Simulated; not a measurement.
Timings for CH4CuNO: r²SCAN, CCSD(T) and more

CH4CuNO has 8 atoms, and is taken here as neutral and with spin multiplicity 1. A run at the CCSD(T)/def2-TZVP level (162 basis functions) took 80 s, on 2 threads of an Arm Neoverse V2.

Neighbour distances include: Cu–O 1.84 Å, C–O 1.25 Å, C–N 1.34 Å, Cu–H 1.48 Å. Single points, computed with an electronic-structure code. Hardware for each run: 2 threads of an Arm Neoverse V2.

Method   Basis                       Energy (hartree)  Correlation energy (hartree)  HOMO–LUMO gap (eV)  Dipole (D)  Wall time  Notes
PBE0     def2-TZVPD (198 functions)  −1810.65506       –                             4.64                7.13        5.7 s      also forces
CCSD(T)  def2-TZVP (162 functions)   −1809.76753       −1.27185                      –                   –           80 s       8 frozen orbitals

No cost ratio is given, since the runs differ in settings.

Another geometry was used too. Neighbour distances include: Cu–O 1.86 Å, C–O 1.23 Å, C–N 1.34 Å, Cu–H 1.43 Å. Single point, run with an electronic-structure code. Settings: def2-SVP (93 functions); no search from other starts. r²SCAN-D4 took 1.5 s on 2 threads of an Arm Neoverse V2. Result: energy −1810.54789 hartree.

The CCSD(T)/def2-TZVP run was launched with:
    dft run input.yaml --threads 2 --pin off --max-ram 4350MiB --events-out events.jsonl --progress --plain --runs-dir runs

Each time is the wall time of a single run on a host shared with other jobs, which makes it rough. The program was a development build of December 2026, and later builds may differ in speed. Unless noted, its times include a search for a lower state from other starts. Results belong to these settings; their convergence is not shown here.
